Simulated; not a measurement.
# CdIn26P26 at 3 levels of theory: results, times and hardware

The system is a supercell of composition CdIn26P26. A run at the HSE06 level (53 atoms, 1×1×1 shifted k mesh) took 27 s, on one NVIDIA H100 GPU and 2 threads of an AMD EPYC 7R13 (Zen 3), building on an earlier run.

Cell: 53 atoms, edges of 12.533 Å, angles of 60°, 26.27 Å³ per atom. Single points with forces, computed with an electronic-structure code. Settings: no spin polarisation. Hardware for each run: one NVIDIA H100 GPU and 2 threads of an AMD EPYC 7R13 (Zen 3).

| Method | Basis | k mesh | Gap (eV) | Largest force (eV/Å) | Wall time | Notes |
| --- | --- | --- | --- | --- | --- | --- |
| PBE | PAW (an earlier set), 420 eV | 2×2×2 shifted | 0.78 | 0.043 | 17 s | started from an earlier run; also populations and analysis of states |
| r²SCAN | PAW (an earlier set), 500 eV | 2×2×2 shifted | 0.98 | 0.166 | 8.9 s |  |
| HSE06 | PAW (an earlier set), 420 eV | 1×1×1 shifted | – | 0.434 | 27 s | started from an earlier run; also populations and analysis of states |

No ratio to PBE is drawn for r²SCAN or HSE06, since the runs differ in settings. At one k point in this cell, the results of HSE06 may be off.

Each time is the wall time of a single run on a host shared with other jobs, which makes it rough. Other jobs may have used the GPU too. The program was a development build of December 2026, and later builds may differ in speed. Gaps lie between the cell's highest filled and lowest empty level on the k mesh. Results belong to these settings; their convergence is not shown here.
